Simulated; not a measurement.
# BSi2ClF: results and run times by method

BSi2ClF (SMILES F[Si]=[Si]=BCl) has 5 atoms, and is taken here as neutral and with spin multiplicity 2. A run at the r²SCAN-D4/def2-SVP level (82 basis functions) finished in 4.2 s, on 1 thread of an Intel Xeon Platinum 8488C (Sapphire Rapids). Every run below took under ten seconds.

Neighbour distances: Si–Si 2.21 Å, Si–F 1.67 Å, B–Cl 1.71 Å, B–Si 1.82 Å. Single points, run with an electronic-structure code. Settings: unrestricted. Hardware for each run: 1 thread of an Intel Xeon Platinum 8488C (Sapphire Rapids).

| Method | Basis | Energy (hartree) | Wall time | Notes |
| --- | --- | --- | --- | --- |
| r²SCAN-D4 | def2-SVP (82 functions) | −1163.25451 | 4.2 s | no search from other starts |
| HF | STO-3G (37 functions) | −1148.05356 | 4.2 s |  |

No cost ratio is given, since the runs differ in settings. ⟨S²⟩ of the unrestricted determinant reaches 1.47, against 0.75 for a pure spin state.

The r²SCAN-D4/def2-SVP run was launched with `dft run input.yaml --threads 1 --pin off --max-ram 2610MiB --events-out events.jsonl --progress --plain --runs-dir runs`.

Times are wall-clock times, each measured once on a host shared with other jobs, which makes it rough. The times of the program are those of a development build of December 2026. Unless noted, its times include a search for a lower state from other starts. Results belong to these settings; their convergence is not shown here.
